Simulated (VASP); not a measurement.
# The cost of calculations on Rh5

The system is an interface cell of composition Rh5. A run at the r²SCAN level (5 atoms, 20×20×7 k mesh) needed 22 min in VASP, with 2 MPI ranks on an Intel Xeon Platinum 8488C (Sapphire Rapids).

Cell: 5 atoms, edges of 2.708, 2.708 and 11.060 Å, angles of 90°, 90° and 120°. Single point with forces, stress and fields on a grid, run with VASP 6.6.1. Settings: plane waves to 520 eV with PAW (Rh_pv); a 20×20×7 k mesh; no spin polarisation. PBE took 5.2 min with 2 MPI ranks on an Intel Xeon Platinum 8488C (Sapphire Rapids). Result: no gap.

A busy host probably lengthened the run of PBE.

Another structure of this composition: 5 atoms, edges of 2.690, 2.690 and 10.990 Å, angles of 90°, 90° and 120°. Single point with forces and stress, run with VASP 6.6.1. Settings: plane waves to 520 eV with PAW (Rh_pv); a 20×20×7 k mesh; no spin polarisation. r²SCAN took 22 min with 2 MPI ranks on an Intel Xeon Platinum 8488C (Sapphire Rapids). Result: no gap.

The r²SCAN run was launched with `mpirun -np 2 vasp_std > vasp.out`.

Each time is the wall time of a single run on a shared host, where other jobs can slow it. The results hold for the settings shown, and need not be converged.
